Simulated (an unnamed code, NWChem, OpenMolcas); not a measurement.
# What PBE and CCSD(T) cost for CH4F2NSi

CH4F2NSi (SMILES [CH2][Si](N)(F)F) has 9 atoms, and is taken here as neutral and with spin multiplicity 4, which need not be its ground state. A run at the CCSD(T)/def2-SVP level (94 basis functions) finished in 2.4 min in the unnamed code, on 1 thread of an Arm Neoverse V2.

Neighbour distances include: Si–F 1.59 Å, Si–N 1.69 Å, Si–C 1.82 Å, N–H 1.01 Å. Single points, computed with the unnamed code. Settings: def2-SVP (94 functions); unrestricted. Hardware for each run: 1 thread of an Arm Neoverse V2.

| Method | Energy (hartree) | Correlation energy (hartree) | Wall time | Notes |
| --- | --- | --- | --- | --- |
| PBE | −583.50294 | – | 14 s |  |
| SVWN5 | −580.71392 | – | 7.2 s |  |
| r²SCAN | −583.80884 | – | 23 s |  |
| HF | −582.01568 | – | 6.3 s |  |
| BHLYP | −583.83910 | – | 15 s |  |
| PBE0 | −583.54199 | – | 21 s |  |
| ωB97M-V | −583.84188 | – | 2.4 min |  |
| B2PLYP | −583.58645 | – | 18 s | 9 frozen orbitals |
| MP2 | −582.72849 | −0.71281 | 5.7 s | 9 frozen orbitals |
| CCSD(T) | −582.78434 | −0.76866 | 2.4 min | 9 frozen orbitals |

No ratio to PBE is drawn for the higher levels, because of different settings or searches for a lower state. MP2 gives 93 % of the correlation energy of CCSD(T).

The geometry is the same as above. Single points, run with OpenMolcas 26.06. Settings: def2-SVP (94 functions); unrestricted. Hardware for each run: 1 thread of an Intel Xeon Platinum 8375C (Ice Lake).

| Method | Energy (hartree) | Dipole (D) |
| --- | --- | --- |
| PBE | −583.50294 | 1.82 |
| r²SCAN | −583.80885 | 2.18 |
| HF | −582.01568 | 2.36 |
| PBE0 | −583.54199 | 2.10 |

The geometry is the same as above. Single points, computed with NWChem 7.3.0. Settings: def2-SVP (94 functions); unrestricted. Each one ran with 1 thread of an AMD EPYC 9R45 (Zen 5).

| Method | Energy (hartree) | Correlation energy (hartree) | Dipole (D) | Notes |
| --- | --- | --- | --- | --- |
| PBE | −583.50294 | – | 1.82 |  |
| HF | −582.01568 | – | – |  |
| PBE0 | −583.54199 | – | 2.10 |  |
| MP2 | −582.72849 | −0.71281 | – | 9 frozen orbitals |

With matching settings and hardware, PBE0 took about as long as PBE. No ratio to PBE is drawn for MP2, since the runs differ in settings.

The CCSD(T) run was launched with `dft run run.yaml --threads 1 --pin off --max-ram 3480MiB --events-out events.jsonl --progress --plain --runs-dir runs`.

Times are wall-clock times, each measured once on a host shared with other jobs, which makes it rough. The unnamed code was a development build of December 2026, and later builds may differ in speed. Unless noted, its times include a search for a lower state from other starts. Results belong to these settings; their convergence is not shown here.
